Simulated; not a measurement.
# Timings for B2NH3: r²SCAN, CCSD(T) and more

B2NH3 (SMILES B=NB) has 6 atoms, and is taken here as neutral and with spin multiplicity 1. A run at the CCSD(T)/def2-TZVPP level (135 basis functions) finished in 7.8 s, on 1 thread of an Intel Xeon 6975P-C (Granite Rapids). Every run below took under ten seconds.

Neighbour distances: B–N 1.26 to 1.40 Å, B–H 1.18 to 1.21 Å. Single points, computed with an electronic-structure code. Hardware for each run: 1 thread of an Intel Xeon 6975P-C (Granite Rapids).

| Method | Basis | Energy (hartree) | Correlation energy (hartree) | HOMO–LUMO gap (eV) | Dipole (D) | Wall time | Notes |
| --- | --- | --- | --- | --- | --- | --- | --- |
| PBE0 | def2-TZVPD (138 functions) | −106.16423 | – | 6.12 | 1.82 | 1.9 s | also forces |
| CCSD(T) | def2-TZVPP (135 functions) | −106.05997 | −0.43137 | – | – | 7.8 s | 3 frozen orbitals |

No cost ratio is given, since the runs differ in settings.

Another geometry was used too. Neighbour distances: B–N 1.25 to 1.38 Å, B–H 1.14 to 1.17 Å. Single point, run with an electronic-structure code. Settings: def2-SVP (57 functions); no search from other starts. r²SCAN-D4 took 1.7 s on 1 thread of an AMD EPYC (Zen 3). Result: energy −106.11806 hartree.

The CCSD(T)/def2-TZVPP run was launched with `dft run input.yaml --threads 1 --pin off --max-ram 2610MiB --events-out events.jsonl --progress --plain --runs-dir runs`.

Times are wall-clock times, each measured once on a host shared with other jobs, which makes it rough. The program was a development build of December 2026, and later builds may differ in speed. Unless noted, its times include a search for a lower state from other starts. The results hold for the settings shown, and need not be converged.
